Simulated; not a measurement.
# LuHSe: results and run times by method

The system is a crystal of composition LuHSe. A relaxation of cell and atoms at the r²SCAN level (3 atoms, 9×9×8 k mesh) needed 2.4 min, on 1 thread of an Arm Neoverse N1. Every run below took under five minutes.

Starting cell: 3 atoms, space group P-6m2, edges of 3.733, 3.733 and 3.823 Å, angles of 90°, 90° and 120°, 15.38 Å³ per atom. Relaxations of cell and atoms, run with an electronic-structure code. Settings: a 9×9×8 k mesh; no spin polarisation.
- PBE (plane waves to 420 eV with PAW): 54 s on 1 thread of an Arm Neoverse V1; relaxed volume 15.66 Å³/atom, gap 1.36 eV
- r²SCAN (plane waves to 500 eV with PAW): 2.4 min on 1 thread of an Arm Neoverse N1; relaxed volume 15.47 Å³/atom, gap 1.89 eV

No cost ratio is given, since the runs differ in hardware and settings.

The r²SCAN run was launched with `dft run input.yaml --threads 1 --pin off --max-ram 2560MiB --backend cpu --events-out ev --progress --plain --runs-dir out`.

Times are wall-clock times, each measured once on a host shared with other jobs, which makes it rough. The program was a development build of December 2026, and later builds may differ in speed. Gaps are read on the k mesh, which can miss the band edges. The results hold for the settings shown, and need not be converged.
